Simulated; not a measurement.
# The cost of calculations on Be2ZnSO3

The system is a crystal of composition Be2ZnSO3. A run at the HSE06 level (7 atoms, 4×4×4 k mesh) needed 5.7 min, on 1 thread of an Intel Xeon 6975P-C (Granite Rapids).

Cell: 7 atoms, space group Cm, edges of 4.268, 4.268 and 5.703 Å, angles of 98.8°, 98.8° and 103.4°, 13.98 Å³ per atom. Single points with forces and stress, computed with an electronic-structure code. Settings: no spin polarisation. Hardware for each run: 1 thread of an Intel Xeon 6975P-C (Granite Rapids).

| Method | Basis | k mesh | Gap (eV) | Pressure (GPa) | Largest force (eV/Å) | Wall time | Notes |
| --- | --- | --- | --- | --- | --- | --- | --- |
| PBE | PAW, 420 eV | 4×4×4 | 2.55 | 0.0 | 0.005 | 3.6 s |  |
| r²SCAN | PAW, 500 eV | 6×6×4 | 2.89 | −2.9 | 0.269 | 15 s |  |
| HSE06 | PAW, 420 eV | 4×4×4 | 3.97 | −2.8 | 0.619 | 5.7 min | also bands on a path, DOS and populations |

No ratio to PBE is drawn for r²SCAN or HSE06, since the runs differ in settings. The gap is 1.42 eV wider with HSE06 than with PBE.

The HSE06 run was launched with `dft run input.yaml --threads 1 --pin off --max-ram 2560MiB --backend cpu --events-out ev --progress --plain --runs-dir out`.

Times are wall-clock times, each measured once on a shared host, where other jobs can slow it. The program was a development build of December 2026, and later builds may differ in speed. Gaps are read on the k mesh, which can miss the band edges. The results hold for the settings shown, and need not be converged.
